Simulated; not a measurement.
# How long does CCSD(T) take for C3H9BrO2Si?

C3H9BrO2Si (SMILES CO[Si](C)(Br)OC) has 16 atoms, and is taken here as neutral and with spin multiplicity 1. A run at the CCSD(T)/def2-SVP level (165 basis functions) finished in 85 s, on 4 threads of an Arm Neoverse V1.

Neighbour distances include: Si–Br 2.26 Å, Si–O 1.64 to 1.65 Å, Si–C 1.85 Å, C–O 1.41 Å. Single points, computed with an electronic-structure code. Each run used 4 threads of an Arm Neoverse V1.
- PBE0 (def2-SVPD, 243 functions; also forces): 11 s; energy −3132.66198 hartree, HOMO–LUMO gap 8.47 eV, dipole 1.41 D
- MP2 (def2-TZVPP, 371 functions; 19 frozen orbitals): 16 s; energy −3131.58754 hartree, correlation energy −1.38993 hartree
- CCSD(T) (def2-SVP, 165 functions; 19 frozen orbitals): 85 s; energy −3130.65881 hartree, correlation energy −1.20792 hartree

No ratio to PBE0/def2-SVPD is drawn for MP2/def2-TZVPP or CCSD(T)/def2-SVP, since the runs differ in settings.

Another geometry was used too. Neighbour distances include: Si–Br 2.22 Å, Si–O 1.61 Å, Si–C 1.90 Å, C–O 1.40 Å. Single point, run with an electronic-structure code. Settings: def2-SVP (165 functions); no search from other starts. r²SCAN-D4 took 2.6 s on 4 threads of an Arm Neoverse V1. Result: energy −3133.17233 hartree.

The CCSD(T)/def2-SVP run was launched with `dft run input.yaml --threads 4 --pin off --max-ram 7830MiB --events-out events.jsonl --progress --plain --runs-dir runs`.

Times are wall-clock times, each measured once on a shared host, where other jobs can slow it. The times of the program are those of a development build of December 2026. Unless noted, its times include a search for a lower state from other starts. The results hold for the settings shown, and need not be converged.
